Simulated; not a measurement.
# Timings for CHGaInP: HF and r²SCAN

CHGaInP (SMILES [GaH]1[C-]2[In+][P]12) has 5 atoms, and is taken here as neutral and with spin multiplicity 3, which need not be its ground state. A run at the r²SCAN-D4/def2-SVP level (95 basis functions) needed 8.7 s, on 1 thread of an AMD EPYC 7R43 (Zen 3). Every run below took under a minute.

Neighbour distances include: In–P 2.79 Å, In–C 2.38 Å, Ga–P 2.62 Å, Ga–C 2.13 Å. Single points, run with an electronic-structure code. Settings: unrestricted. Each run used 1 thread of an AMD EPYC 7R43 (Zen 3).
- r²SCAN-D4 (def2-SVP, 95 functions; no search from other starts; core potential): 8.7 s; energy −2494.57909 hartree
- HF (STO-3G, 60 functions): 54 s; energy −7958.59948 hartree

No cost ratio is given, since the runs differ in settings. ⟨S²⟩ of the unrestricted determinant reaches 2.58, against 2.00 for a pure spin state.

The r²SCAN-D4/def2-SVP run was launched with `dft run input.yaml --threads 1 --pin off --max-ram 2610MiB --events-out events.jsonl --progress --plain --runs-dir runs`.

Each time is the wall time of a single run on a shared host, where other jobs can slow it. The program was a development build of December 2026, and later builds may differ in speed. Unless noted, its times include a search for a lower state from other starts. Results belong to these settings; their convergence is not shown here.
